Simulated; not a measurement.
Si3H6: results and run times by method

Si3H6 has 9 atoms, and is taken here as neutral and with spin multiplicity 3, which need not be its ground state. A run at the PBE0-D4/def2-TZVP level (147 basis functions) took 13 s, on 4 threads of an Intel Xeon at 2.5 GHz.

Neighbour distances: Si–Si 2.34 Å, Si–H 1.49 Å. Single points, run with an electronic-structure code. Settings: def2-TZVP (147 functions); unrestricted; no search from other starts. Each one ran with 4 threads of an Intel Xeon at 2.5 GHz.

Method     Energy (hartree)  Wall time  Notes
PBE-D4     −871.47844        8.1 s      started from an earlier run
r²SCAN-D4  −871.84877        14 s       started from an earlier run
PBE0-D4    −871.56230        13 s

No ratio to PBE-D4 is drawn for r²SCAN-D4 or PBE0-D4, because of different settings or a start from an earlier run.

The PBE0-D4 run was launched with:
    dft run in.yaml --threads 4 --pin off --events-out ev --progress --plain --max-ram 3916MiB

Each time is the wall time of a single run on a shared host, where other jobs can slow it. The program was a development build of December 2026, and later builds may differ in speed. The results hold for the settings shown, and need not be converged.
